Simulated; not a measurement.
# Si4H10O3: results and run times by method

Si4H10O3 has 17 atoms, and is taken here as neutral and with spin multiplicity 1. A run at the CCSD(T)/def2-TZVPP level (401 basis functions) took 22 s, on one NVIDIA H100 GPU and 4 threads of an AMD EPYC 7R13 (Zen 3). Every run below took under a minute.

Neighbour distances: Si–O 1.62 to 1.64 Å, Si–H 1.47 to 1.49 Å. The geometry need not be a minimum. Single points, run with an electronic-structure code. Hardware for each run: one NVIDIA H100 GPU and 4 threads of an AMD EPYC 7R13 (Zen 3).

| Method | Basis | Energy (hartree) | Correlation energy (hartree) | HOMO–LUMO gap (eV) | Wall time | Notes |
| --- | --- | --- | --- | --- | --- | --- |
| BLYP-D4 | def2-TZVPP (401 functions) | −1390.03911 | – | – | 2.0 s |  |
| PBE-D4 | def2-TZVPP (401 functions) | −1389.21057 | – | – | 1.8 s |  |
| B97M-V | def2-TZVPP (401 functions) | −1389.70940 | – | – | 3.2 s |  |
| r²SCAN-D4 | def2-TZVPP (401 functions) | −1389.85848 | – | – | 2.0 s |  |
| B3LYP-D4 | def2-TZVPP (401 functions) | −1390.19477 | – | – | 2.6 s |  |
| PBE0-D4 | def2-TZVPP (401 functions) | −1389.33985 | – | 8.53 | 2.6 s |  |
| ωB97M-V | def2-TZVPP (401 functions) | −1389.90997 | – | – | 5.5 s |  |
| B2PLYP | def2-TZVPP (401 functions) | −1389.44816 | – | – | 4.0 s | 23 frozen orbitals |
| MP2 | def2-QZVPP (751 functions) | −1387.93942 | −1.28381 | – | 6.0 s | 23 frozen orbitals |
| RPA@PBE | def2-TZVPP (401 functions) | −1388.52055 | −2.02333 | – | 4.7 s | 23 frozen orbitals |
| CCSD(T) | def2-TZVPP (401 functions) | −1387.90788 | −1.30276 | – | 22 s | 23 frozen orbitals |

No ratio to PBE-D4/def2-TZVPP is drawn for the higher levels, because of different settings or a GPU on a shared host.

The CCSD(T)/def2-TZVPP run was launched with `dft run in.yaml --threads 4 --pin off --events-out ev --progress --plain --max-ram 63488MiB --backend cuda --devices 0, --max-vram 37GiB`.

Each time is the wall time of a single run on a shared host, where other jobs can slow it. Other jobs may have used the GPU too. The program was a development build of December 2026, and later builds may differ in speed. Unless noted, its times include a search for a lower state from other starts. Results belong to these settings; their convergence is not shown here.
